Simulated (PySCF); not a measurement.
# What KT2 and PBE0 cost for C6H7F

C6H7F (SMILES CC1=C(F)CC=C1) has 14 atoms, and is taken here as neutral and with spin multiplicity 1. A TDDFT calculation at the PBE0 level (231 basis functions) finished in 32 s in PySCF, on 1 thread of an Intel Xeon Platinum 8488C (Sapphire Rapids). Every run below took under a minute.

Neighbour distances: C–F 1.35 Å, C–C 1.34 to 1.49 Å, C–H 1.07 to 1.09 Å. TDDFT calculations with polarisability, computed with PySCF 2.14.0 (with in-house routines). Settings: density fitting. Each one ran with 1 thread of an Intel Xeon Platinum 8488C (Sapphire Rapids).

| Method | Basis | Lowest singlet excitation (eV) | HOMO–LUMO gap (eV) | Wall time | Notes |
| --- | --- | --- | --- | --- | --- |
| KT2 | pcSseg-0 (77 functions) | 4.97 | 3.91 | 5.5 s | 1 singlet and 5 triplets; continuum solvent, methanol |
| PBE0 | Sadlej pVTZ (231 functions) | 4.90 | 5.71 | 32 s | 6 singlets; continuum solvent, tetrahydrofuran |

No cost ratio is given, since the runs differ in settings.

Times are wall-clock times, each measured once on a host shared with other jobs, which makes it rough. Results belong to these settings; their convergence is not shown here.
